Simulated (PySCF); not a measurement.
# How long does TPSSh take for DyH3O3?

DyH3O3 has 7 atoms, and is taken here as neutral and with spin multiplicity 1. A run at the TPSSh level (90 basis functions) finished in 4.6 s in PySCF, on 2 threads of an Arm Neoverse V2, building on an earlier run.

Neighbour distances: Dy–O 2.06 Å, O–H 0.96 Å. Single points with forces, run with PySCF 2.14.0. Settings: Dy lcecp-1-SVP with ECP55, O def2-SVP, H def2-SVP (90 functions); density fitting; 9 f electrons in the core, outside the multiplicity; started from an earlier run. Hardware for each run: 2 threads of an Arm Neoverse V2.
- BLYP: 3.4 s; energy −264.50152 hartree, HOMO–LUMO gap 3.70 eV
- M06-L: 5.5 s; energy −264.53966 hartree, HOMO–LUMO gap 5.30 eV
- TPSS: 5.1 s; energy −264.58606 hartree, HOMO–LUMO gap 4.22 eV
- TPSSh: 4.6 s; energy −264.55305 hartree, HOMO–LUMO gap 5.14 eV

No ratio to BLYP is drawn for M06-L, TPSS or TPSSh, because of a start from an earlier run.

The TPSSh run was launched with `OMP_NUM_THREADS=2 python run.py`.

Times are wall-clock times, each measured once on a host shared with other jobs, which makes it rough. Results belong to these settings; their convergence is not shown here.
